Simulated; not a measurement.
CGeSi: results and run times by method

CGeSi has 3 atoms, and is taken here with a charge of +1 and with spin multiplicity 4, which need not be its ground state. A run at the CCSDT(Q)/cc-pVDZ level (59 basis functions) finished in 2.0 min, on 1 thread of an Arm Neoverse V2.

Neighbour distances: Ge–Si 2.28 Å, Si–C 1.69 Å. Single points, run with an electronic-structure code. Settings: cc-pVDZ (59 functions). Hardware for each run: 1 thread of an Arm Neoverse V2.

Method    Energy (hartree)  Correlation energy (hartree)  Wall time  Notes
PBE       −2403.51155       –                             11 s       unrestricted
r²SCAN    −2403.95844       –                             40 s       unrestricted; also forces
HF        −2401.67176       –                             9.0 s      unrestricted
B3LYP     −2404.07735       –                             16 s       unrestricted
BHLYP     −2403.97567       –                             9.5 s      unrestricted
r²SCAN0   −2403.92877       –                             20 s       unrestricted
B2PLYP    −2403.43282       –                             23 s       20 frozen orbitals; unrestricted
MP2       −2401.85410       −0.18242                      10 s       15 frozen orbitals; unrestricted; density fitting
RPA@PBE   −2402.01033       −0.41085                      19 s       20 frozen orbitals; unrestricted
CCSD(T)   −2401.90188       −0.23012                      6.0 s      20 frozen orbitals; unrestricted; no search from other starts; also forces
CCSDT(Q)  −2401.91467       −0.28373                      2.0 min    20 frozen orbitals; restricted open-shell

No ratio to PBE is drawn for the higher levels, because of different settings or searches for a lower state. ⟨S²⟩ of the unrestricted determinant reaches 4.50, against 3.75 for a pure spin state. The T1 diagnostic reaches 0.066, so coupled cluster is less dependable here than usual.

The CCSDT(Q) run was launched with:
    dft run in.yaml --threads 1 --pin off --events-out ev --progress --plain --max-ram 2393MiB

Each time is the wall time of a single run on a host shared with other jobs, which makes it rough. The times of the program are those of a development build of December 2026. Unless noted, its times include a search for a lower state from other starts. The results hold for the settings shown, and need not be converged.
